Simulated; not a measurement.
Timings for BHSF2: PBE, CCSD(T) and more

BHSF2 has 5 atoms, and is taken here with a charge of +1 and with spin multiplicity 2. A run at the CCSD(T)/def2-QZVPP level (271 basis functions) took 14 s, on one NVIDIA H100 GPU and 2 threads of an AMD EPYC 7R13 (Zen 3). Every run below took under a minute.

Neighbour distances: B–S 1.80 Å, B–F 1.32 Å, S–H 1.34 Å. Single points, run with an electronic-structure code. Settings: unrestricted.

Method     Basis                       Energy (hartree)  Correlation energy (hartree)  Wall time  Hardware                                            Notes
PBE-D4     def2-TZVPP (149 functions)  −622.79354        –                             2.6 s      2 threads, AMD EPYC 7R13 (Zen 3)
r²SCAN-D4  def2-TZVPP (149 functions)  −623.06731        –                             3.4 s      2 threads, AMD EPYC 7R13 (Zen 3)
B3LYP-D4   def2-TZVPP (149 functions)  −623.21345        –                             2.3 s      2 threads, AMD EPYC 7R13 (Zen 3)
PBE0-D4    def2-TZVPP (149 functions)  −622.82683        –                             2.2 s      2 threads, AMD EPYC 7R13 (Zen 3)
ωB97M-V    def2-TZVPP (149 functions)  −623.11045        –                             6.5 s      2 threads, AMD EPYC 7R13 (Zen 3)
B2PLYP     def2-TZVPP (149 functions)  −622.93682        –                             5.5 s      2 threads, AMD EPYC 7R13 (Zen 3)                    8 frozen orbitals
CCSD(T)    def2-TZVPP (149 functions)  −622.35394        −0.77515                      5.5 s      1 × NVIDIA H100 + 2 threads, AMD EPYC 7R13 (Zen 3)  8 frozen orbitals
CCSD(T)    def2-QZVPP (271 functions)  −622.43926        −0.83911                      14 s       1 × NVIDIA H100 + 2 threads, AMD EPYC 7R13 (Zen 3)  8 frozen orbitals

No ratio to PBE-D4/def2-TZVPP is drawn for the higher levels, because of different hardware or settings or searches for a lower state. A busy host probably lengthened several of these runs.

The CCSD(T)/def2-QZVPP run was launched with:
    dft run in.yaml --threads 2 --pin off --events-out ev --progress --plain --max-ram 22528MiB --backend cuda --devices 0, --max-vram 18GiB

Times are wall-clock times, each measured once on a host shared with other jobs, which makes it rough. Other jobs may have used the GPU too. The program was a development build of December 2026, and later builds may differ in speed. Unless noted, its times include a search for a lower state from other starts. Results belong to these settings; their convergence is not shown here.
